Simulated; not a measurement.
# PoBr2 at 3 levels of theory: results, times and hardware

The system is a crystal of composition PoBr2. A run at the r²SCAN level (3 atoms, 10×10×10 k mesh) finished in 33 s, on 2 threads of an Arm Neoverse V1. Every run below took under a minute.

Cell: 3 atoms, space group I4/mmm, edges of 5.666 Å, angles of 126°, 126° and 79.8°, 38.31 Å³ per atom. Single points with forces, stress and populations, run with an electronic-structure code. Settings: plane waves to 600 eV with PAW; a 10×10×10 k mesh; no spin polarisation. Each one ran with 2 threads of an Arm Neoverse V1.

| Method | Gap (eV) | Pressure (GPa) | Largest force (eV/Å) | Wall time | Notes |
| --- | --- | --- | --- | --- | --- |
| LDA | none | −2.8 | 0.146 | 17 s |  |
| PBEsol | none | −1.7 | 0.102 | 16 s |  |
| r²SCAN | none | −0.7 | 0.139 | 33 s | also fields on a grid |

No ratio to LDA is drawn for r²SCAN, since the runs differ in settings.

The r²SCAN run was launched with `dft run input.yaml --threads 2 --pin off --max-ram 3072MiB --backend cpu --events-out ev --progress --plain --runs-dir out`.

Times are wall-clock times, each measured once on a host shared with other jobs, which makes it rough. The program was a development build of December 2026, and later builds may differ in speed. The results hold for the settings shown, and need not be converged.
